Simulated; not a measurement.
# C2H9AlSi at 9 levels of theory: results, times and hardware

C2H9AlSi (SMILES C[SiH](C)[AlH2]) has 13 atoms, and is taken here as neutral and with spin multiplicity 1. A run at the CCSD(T)/def2-TZVPP level (272 basis functions) finished in 1.9 min, on 4 threads of an Arm Neoverse V1. Every run below took under five minutes.

Neighbour distances include: Al–Si 2.46 Å, Si–C 1.88 Å, Si–H 1.50 Å, Al–H 1.59 Å. Single points, computed with an electronic-structure code.

| Method | Basis | Energy (hartree) | Correlation energy (hartree) | HOMO–LUMO gap (eV) | Dipole (D) | Wall time | Hardware | Notes |
| --- | --- | --- | --- | --- | --- | --- | --- | --- |
| PBE-D4 | def2-TZVPP (272 functions) | −613.18408 | – | 3.29 | 1.13 | 2.7 s | 4 threads, Arm Neoverse V1 | also forces |
| r²SCAN-D4 | def2-TZVPP (272 functions) | −613.48359 | – | 3.77 | 1.12 | 5.0 s | 4 threads, Arm Neoverse V1 | also forces |
| HF | cc-pVDZ (109 functions) | −611.82180 | – | 10.32 | – | 6.6 s | 1 thread, Intel Xeon Platinum 8259CL (Cascade Lake) |  |
| B3LYP-D4 | def2-TZVPP (272 functions) | −613.66160 | – | 4.75 | 1.04 | 5.5 s | 4 threads, Arm Neoverse V1 | also forces |
| PBE0-D4 | def2-TZVPP (272 functions) | −613.25708 | – | 5.11 | – | 3.3 s | 4 threads, Arm Neoverse V1 |  |
| ωB97X-V | def2-TZVPP (272 functions) | −613.48358 | – | 9.24 | – | 9.0 s | 4 threads, Arm Neoverse V1 |  |
| B2PLYP | def2-TZVPP (272 functions) | −613.26651 | – | – | – | 5.5 s | 4 threads, Arm Neoverse V1 | 12 frozen orbitals |
| MP2 | def2-QZVPP (524 functions) | −612.49550 | −0.60440 | – | – | 25 s | 4 threads, Arm Neoverse V1 | 12 frozen orbitals |
| CCSD(T) | def2-TZVPP (272 functions) | −612.52367 | −0.65239 | – | – | 1.9 min | 4 threads, Arm Neoverse V1 | 12 frozen orbitals |

With matching settings and hardware, r²SCAN-D4/def2-TZVPP took about 1.8 times as long as PBE-D4/def2-TZVPP, and B3LYP-D4/def2-TZVPP about 2.0 times. No ratio to PBE-D4/def2-TZVPP is drawn for the other higher levels, since the runs differ in settings.

The CCSD(T)/def2-TZVPP run was launched with `dft run in.yaml --threads 4 --pin off --events-out ev --progress --plain --max-ram 10444MiB`.

Times are wall-clock times, each measured once on a shared host, where other jobs can slow it. The program was a development build of December 2026, and later builds may differ in speed. Unless noted, its times include a search for a lower state from other starts. The results hold for the settings shown, and need not be converged.
